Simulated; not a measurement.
# Timings for GaSbHO: r²SCAN, CCSD(T) and more

GaSbHO (SMILES [Ga][O][SbH-]) has 4 atoms, and is taken here with a charge of −1 and with spin multiplicity 1. A run at the CCSD(T)/def2-SVPD level (101 basis functions) finished in 49 s, on 1 thread of an AMD EPYC (Zen 3).

Neighbour distances: Sb–O 2.09 Å, Ga–O 1.75 Å, Sb–H 1.74 Å. Single points, run with an electronic-structure code. Settings: core potential. Hardware for each run: 1 thread of an AMD EPYC (Zen 3).
- MP2 (def2-TZVPPD, 167 functions; 14 frozen orbitals): 20 s; energy −2238.83751 hartree, correlation energy −0.80840 hartree
- CCSD(T) (def2-SVPD, 101 functions; 14 frozen orbitals): 49 s; energy −2238.24014 hartree, correlation energy −0.56420 hartree

No ratio is drawn from the two times, since the runs differ in settings.

Another geometry was used too. Neighbour distances: Sb–O 2.17 Å, Ga–O 1.67 Å, Sb–H 1.84 Å. Single point, computed with an electronic-structure code. Settings: def2-SVPD (101 functions); no search from other starts; core potential. r²SCAN-D4 took 6.3 s on 1 thread of an AMD EPYC (Zen 3). Result: energy −2240.72512 hartree, HOMO–LUMO gap 1.53 eV.

The highest filled level lies above zero in at least one run, where the extra charge is then held only by the finite basis.

The CCSD(T)/def2-SVPD run was launched with `dft run input.yaml --threads 1 --pin off --max-ram 2610MiB --events-out events.jsonl --progress --plain --runs-dir runs`.

Each time is the wall time of a single run on a host shared with other jobs, which makes it rough. The times of the program are those of a development build of December 2026. Unless noted, its times include a search for a lower state from other starts. Results belong to these settings; their convergence is not shown here.
